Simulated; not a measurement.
# How long does CCSD(T) take for AlSn2H4O?

AlSn2H4O has 8 atoms, and is taken here with a charge of +1 and with spin multiplicity 1. A run at the CCSD(T)/def2-SVP level (104 basis functions) needed 20 s, on 2 threads of an Arm Neoverse V1. Every run below took under a minute.

Neighbour distances include: Sn–Sn 2.98 Å, Al–Sn 2.81 Å, Sn–O 2.14 to 2.28 Å, Sn–H 2.02 to 2.05 Å. Single points, run with an electronic-structure code. Settings: core potential. Each one ran with 2 threads of an Arm Neoverse V1.
- MP2 (def2-TZVPP, 229 functions; 14 frozen orbitals): 12 s; energy −746.58527 hartree, correlation energy −0.94280 hartree
- CCSD(T) (def2-SVP, 104 functions; 14 frozen orbitals): 20 s; energy −745.94953 hartree, correlation energy −0.50318 hartree

No ratio is drawn from the two times, since the runs differ in settings.

The CCSD(T)/def2-SVP run was launched with `dft run input.yaml --threads 2 --pin off --max-ram 4350MiB --events-out events.jsonl --progress --plain --runs-dir runs`.

Each time is the wall time of a single run on a host shared with other jobs, which makes it rough. The times of the program are those of a development build of December 2026. Unless noted, its times include a search for a lower state from other starts. The results hold for the settings shown, and need not be converged.
